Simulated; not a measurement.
C3H4BrNSSi at 3 levels of theory: results, times and hardware

C3H4BrNSSi (SMILES [SiH3]c1scnc1Br) has 11 atoms, and is taken here as neutral and with spin multiplicity 1. A run at the CCSD(T)/def2-SVP level (144 basis functions) took 64 s, on 2 threads of an Arm Neoverse V1. Every run below took under five minutes.

Neighbour distances include: C–Br 1.87 Å, C–S 1.72 to 1.73 Å, Si–C 1.87 Å, C–N 1.30 to 1.35 Å. Single points, computed with an electronic-structure code. Hardware for each run: 2 threads of an Arm Neoverse V1.

Method   Basis                       Energy (hartree)  Correlation energy (hartree)  Wall time  Notes
MP2      def2-TZVPP (312 functions)  −3430.56988       −1.24696                      22 s       23 frozen orbitals
CCSD(T)  def2-SVP (144 functions)    −3429.66437       −1.09449                      64 s       23 frozen orbitals

No ratio is drawn from the two times, since the runs differ in settings.

Another geometry was used too. Neighbour distances include: C–Br 1.88 Å, C–S 1.73 Å, Si–C 1.88 Å, C–N 1.28 to 1.35 Å. Single point, computed with an electronic-structure code. Settings: def2-SVP (144 functions); no search from other starts. r²SCAN-D4 took 4.8 s on 2 threads of an Arm Neoverse V1. Result: energy −3432.49679 hartree, HOMO–LUMO gap 4.27 eV.

The CCSD(T)/def2-SVP run was launched with:
    dft run input.yaml --threads 2 --pin off --max-ram 5220MiB --events-out events.jsonl --progress --plain --runs-dir runs

Each time is the wall time of a single run on a shared host, where other jobs can slow it. The times of the program are those of a development build of December 2026. Unless noted, its times include a search for a lower state from other starts. Results belong to these settings; their convergence is not shown here.
